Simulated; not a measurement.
# C2H6ClFSi: results and run times by method

C2H6ClFSi (SMILES F[SiH2]CCCl) has 11 atoms, and is taken here as neutral and with spin multiplicity 1. A run at the r²SCAN-D4/def2-SVP level (108 basis functions) finished in 5.7 s, on 2 threads of an AMD EPYC (Zen 3). Every run below took under ten seconds.

Neighbour distances include: C–Cl 1.79 Å, Si–F 1.61 Å, Si–C 1.91 Å, C–C 1.51 Å. Single points, computed with an electronic-structure code. Each run used 2 threads of an AMD EPYC (Zen 3).

| Method | Basis | Energy (hartree) | Wall time | Notes |
| --- | --- | --- | --- | --- |
| r²SCAN-D4 | def2-SVP (108 functions) | −928.89511 | 5.7 s | no search from other starts |
| HF | STO-3G (39 functions) | −916.55991 | 1.2 s |  |

No ratio is drawn from the two times, since the runs differ in settings.

The r²SCAN-D4/def2-SVP run was launched with `dft run input.yaml --threads 2 --pin off --max-ram 4350MiB --events-out events.jsonl --progress --plain --runs-dir runs`.

Each time is the wall time of a single run on a shared host, where other jobs can slow it. The times of the program are those of a development build of December 2026. Unless noted, its times include a search for a lower state from other starts. Results belong to these settings; their convergence is not shown here.
